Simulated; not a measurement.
Si215P at 2 levels of theory: results, times and hardware

The system is a supercell of composition Si215P with a charge of −1 per cell. A run at the HSE06 level (216 atoms, 1×1×1 shifted k mesh) needed 3.6 min, on one NVIDIA GB300 GPU and 32 threads of an Arm Neoverse V2. Every run below took under five minutes.

Cell: 216 atoms, edges of 16.298 Å, angles of 90°, 20.04 Å³ per atom. Single point with forces, populations and analysis of states, computed with an electronic-structure code. Settings: plane waves to 420 eV with PAW; a 1×1×1 shifted k mesh; no spin polarisation; symmetry off. HSE06 took 3.6 min on one NVIDIA GB300 GPU and 32 threads of an Arm Neoverse V2. Result: largest force 0.063 eV/Å.

At one k point in this cell, the results of HSE06 may be off.

Starting cell: 216 atoms, edges of 16.298 Å, angles of 90°, 20.04 Å³ per atom. Its atoms' positions may differ from those above. Relaxation of the atoms, run with an electronic-structure code. Further output: populations. Settings: plane waves to 420 eV with PAW; a 1×1×1 shifted k mesh; no spin polarisation; symmetry off. PBEsol took 22 s on one NVIDIA GB300 GPU and 32 threads of an Arm Neoverse V2. Result: gap 0.04 eV.

The HSE06 run was launched with:
    dft run in.yaml --threads 32 --pin off --max-ram 171000MiB --runs-dir r --events-out ev --progress --plain --backend cuda --devices 0,

Times are wall-clock times, each measured once on a shared host, where other jobs can slow it. Other jobs may have used the GPU too. The times of the program are those of a development build of December 2026. Gaps lie between the cell's highest filled and lowest empty level on the k mesh. The results hold for the settings shown, and need not be converged.
